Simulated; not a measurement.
# C5H6 at 2 levels of theory: results, times and hardware

C5H6 (SMILES C#C.C#CC) has 11 atoms, and is taken here as neutral and with spin multiplicity 1. A run at the r²SCAN-D4/def2-SVP level (100 basis functions) took 4.2 s, on 2 threads of an AMD EPYC (Zen 3). Every run below took under ten seconds.

Neighbour distances: C–C 1.19 to 1.45 Å, C–H 1.05 to 1.09 Å. No bond of normal length joins C3H4 and C2H2, which come within 2.58 Å. Single points, computed with an electronic-structure code. Each run used 2 threads of an AMD EPYC (Zen 3).
- r²SCAN-D4 (def2-SVP, 100 functions; no search from other starts): 4.2 s; energy −193.70443 hartree
- HF (STO-3G, 31 functions): 0.82 s; energy −190.29956 hartree

No cost ratio is given, since the runs differ in settings.

The r²SCAN-D4/def2-SVP run was launched with `dft run input.yaml --threads 2 --pin off --max-ram 4350MiB --events-out events.jsonl --progress --plain --runs-dir runs`.

Times are wall-clock times, each measured once on a shared host, where other jobs can slow it. The times of the program are those of a development build of December 2026. Unless noted, its times include a search for a lower state from other starts. The results hold for the settings shown, and need not be converged.
